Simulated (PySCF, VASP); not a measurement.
# The cost of calculations on C2HBF2

The system is C2HBF2 in a periodic box. A run at the G₀W₀@PBE0 level (6 atoms, 1×1×1 k mesh) needed 26 s in PySCF, on 2 threads of an Intel Xeon at 2.7 GHz, building on an earlier run.

Cell: 6 atoms, edges of 13.000, 11.000 and 13.000 Å, angles of 90°. Single points, run with PySCF 2.14.0. Settings: Gaussian basis 6-31g* (all-electron); a 1×1×1 k mesh; no spin polarisation; integrals read from an earlier run. Hardware for each run: 2 threads of an Intel Xeon at 2.7 GHz.
- RPA@PBE (5 frozen bands; time includes a second solve with a finite-size correction): 30 s; correlation energy −4.404 eV/atom
- G₀W₀@PBE0 (5 frozen bands): 26 s; gap 12.64 eV

No ratio is drawn from the two times, because of a start from an earlier run. The 12.64 eV of G₀W₀@PBE0 is a quasiparticle gap; its starting point has 7.51 eV.

The cell is the same as above. Single points with forces and stress, run with VASP 6.6.1. Settings: a 1×1×1 k mesh; no spin polarisation. Each run used 1 MPI rank on an Intel Xeon 6975P-C (Granite Rapids).
- PBE (plane waves to 520 eV with PAW (B, C, F, H)): gap 5.14 eV, largest force 1.059 eV/Å
- PBE0-D3(BJ) (plane waves to 400 eV with PAW (B_s, C_s, F_s, H_s); PRECFOCK = Fast): gap 7.39 eV, largest force 1.491 eV/Å

The forces show that the atoms are well away from equilibrium.

The G₀W₀@PBE0 run was launched with `OMP_NUM_THREADS=2 python -u run.py > log`.

Times are wall-clock times, each measured once on a host shared with other jobs, which makes it rough. Gaps lie between the cell's highest filled and lowest empty level on the k mesh. Results belong to these settings; their convergence is not shown here.
